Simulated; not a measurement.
# C5H5NO at 3 levels of theory: results, times and hardware

C5H5NO (SMILES N#CC1CC=C1O) has 12 atoms, and is taken here as neutral and with spin multiplicity 1. A run at the CCSD(T)/def2-SVP level (123 basis functions) took 48 s, on 2 threads of an Intel Xeon at 2.5 GHz (Skylake/Cascade Lake). Every run below took under a minute.

Neighbour distances include: C–O 1.34 Å, C–N 1.16 Å, C–C 1.35 to 1.58 Å, O–H 0.97 Å. Single points, run with an electronic-structure code. Each run used 2 threads of an Intel Xeon at 2.5 GHz (Skylake/Cascade Lake).

| Method | Basis | Energy (hartree) | Correlation energy (hartree) | Wall time | Notes |
| --- | --- | --- | --- | --- | --- |
| MP2 | def2-TZVPP (287 functions) | −322.83324 | −1.21375 | 29 s | 7 frozen orbitals |
| CCSD(T) | def2-SVP (123 functions) | −322.31881 | −1.06960 | 48 s | 7 frozen orbitals |

No ratio is drawn from the two times, since the runs differ in settings.

Another geometry was used too. Neighbour distances include: C–O 1.34 Å, C–N 1.14 Å, C–C 1.33 to 1.56 Å, O–H 0.96 Å. Single point, run with an electronic-structure code. Settings: def2-SVP (123 functions); no search from other starts. r²SCAN-D4 took 5.4 s on 2 threads of an Intel Xeon at 2.5 GHz (Skylake/Cascade Lake). Result: energy −323.01471 hartree, HOMO–LUMO gap 5.73 eV.

The CCSD(T)/def2-SVP run was launched with `dft run input.yaml --threads 2 --pin off --max-ram 5220MiB --events-out events.jsonl --progress --plain --runs-dir runs`.

Each time is the wall time of a single run on a shared host, where other jobs can slow it. The times of the program are those of a development build of December 2026. Unless noted, its times include a search for a lower state from other starts. Results belong to these settings; their convergence is not shown here.
